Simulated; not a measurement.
How long does r²SCAN take for C6H12?

C6H12 (SMILES CCC1CC1C) has 18 atoms, and is taken here as neutral and with spin multiplicity 1. A run at the r²SCAN-D4/def2-SVP level (144 basis functions) needed 4.5 s, on 4 threads of an AMD EPYC 7571. Every run below took under ten seconds.

Neighbour distances: C–C 1.50 to 1.53 Å, C–H 1.08 to 1.09 Å. Single points, computed with an electronic-structure code. Each one ran with 4 threads of an AMD EPYC 7571.

Method     Basis                     Energy (hartree)  Wall time  Notes
r²SCAN-D4  def2-SVP (144 functions)  −235.51707        4.5 s      no search from other starts
HF         STO-3G (42 functions)     −231.41152        0.49 s

No cost ratio is given, since the runs differ in settings.

The r²SCAN-D4/def2-SVP run was launched with:
    dft run input.yaml --threads 4 --pin off --max-ram 8700MiB --events-out events.jsonl --progress --plain --runs-dir runs

Times are wall-clock times, each measured once on a host shared with other jobs, which makes it rough. The times of the program are those of a development build of December 2026. Unless noted, its times include a search for a lower state from other starts. The results hold for the settings shown, and need not be converged.
